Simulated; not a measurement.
# K2ZnGe2O6: results and run times by method

The system is a periodic cell of composition K2ZnGe2O6. A run at the r²SCAN level (22 atoms, 5×5×3 k mesh) took 4.6 min, on 1 thread of an Arm Neoverse V1. Every run below took under five minutes.

Cell: 22 atoms, space group C222_1, edges of 5.927, 5.927 and 11.065 Å, angles of 90°, 90° and 113.4°, 16.22 Å³ per atom. Single points with forces, stress, populations and field gradients, run with an electronic-structure code. Settings: a 5×5×3 k mesh; no spin polarisation. Each one ran with 1 thread of an Arm Neoverse V1.

| Method | Basis | Gap (eV) | Pressure (GPa) | Largest force (eV/Å) | Wall time |
| --- | --- | --- | --- | --- | --- |
| PBE | PAW, 420 eV | 2.88 | 0.0 | 0.134 | 2.5 min |
| r²SCAN | PAW, 500 eV | 3.42 | −4.4 | 0.557 | 4.6 min |

No ratio is drawn from the two times, since the runs differ in settings.

The r²SCAN run was launched with `dft run input.yaml --threads 1 --pin off --max-ram 2560MiB --backend cpu --events-out ev --progress --plain --runs-dir out`.

Times are wall-clock times, each measured once on a shared host, where other jobs can slow it. The times of the program are those of a development build of December 2026. Gaps are read on the k mesh, which can miss the band edges. Results belong to these settings; their convergence is not shown here.
